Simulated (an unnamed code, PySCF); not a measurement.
# How long does CCSD(T) take for CHOS?

CHOS has 4 atoms, and is taken here as neutral and with spin multiplicity 2. A run at the CCSD(T)/def2-TZVPP level (118 basis functions) finished in 20 s in the unnamed code, on 2 threads of an Arm Neoverse V2.

Neighbour distances: C–S 1.75 Å, C–O 1.17 Å, S–H 1.35 Å. Single points, computed with the unnamed code. Settings: def2-TZVPP (118 functions); unrestricted. Each run used 2 threads of an Arm Neoverse V2.

| Method | Energy (hartree) | Correlation energy (hartree) | Wall time | Notes |
| --- | --- | --- | --- | --- |
| PBE-D4 | −511.84078 | – | 1.3 s |  |
| r²SCAN-D4 | −512.04537 | – | 3.1 s |  |
| B3LYP-D4 | −512.15039 | – | 1.4 s |  |
| PBE0-D4 | −511.86434 | – | 1.6 s |  |
| ωB97M-V | −512.07084 | – | 5.5 s |  |
| CCSD(T) | −511.43966 | −0.58252 | 20 s | 7 frozen orbitals |

No ratio to PBE-D4 is drawn for the higher levels, because of different settings or searches for a lower state.

Another geometry was used too. Neighbour distances: C–S 1.78 Å, C–O 1.17 Å, S–H 1.35 Å. Single points, computed with PySCF 2.14.0 (with in-house routines). Settings: def2-TZVP (105 functions); unrestricted; density fitting. Each one ran with 1 thread of an Arm Neoverse V1.

| Method | Energy (hartree) | Dipole (D) |
| --- | --- | --- |
| M06-L | −512.11091 | 1.93 |
| HF | −510.85959 | 2.57 |
| PBE0-D3(BJ) | −511.86737 | 2.12 |

No ratio to M06-L is drawn for PBE0-D3(BJ), since the runs differ in settings.

The CCSD(T)/def2-TZVPP run was launched with `dft run in.yaml --threads 2 --pin off --events-out ev --progress --plain --max-ram 4352MiB`.

Times are wall-clock times, each measured once on a shared host, where other jobs can slow it. The unnamed code was a development build of December 2026, and later builds may differ in speed. Unless noted, its times include a search for a lower state from other starts. The results hold for the settings shown, and need not be converged.
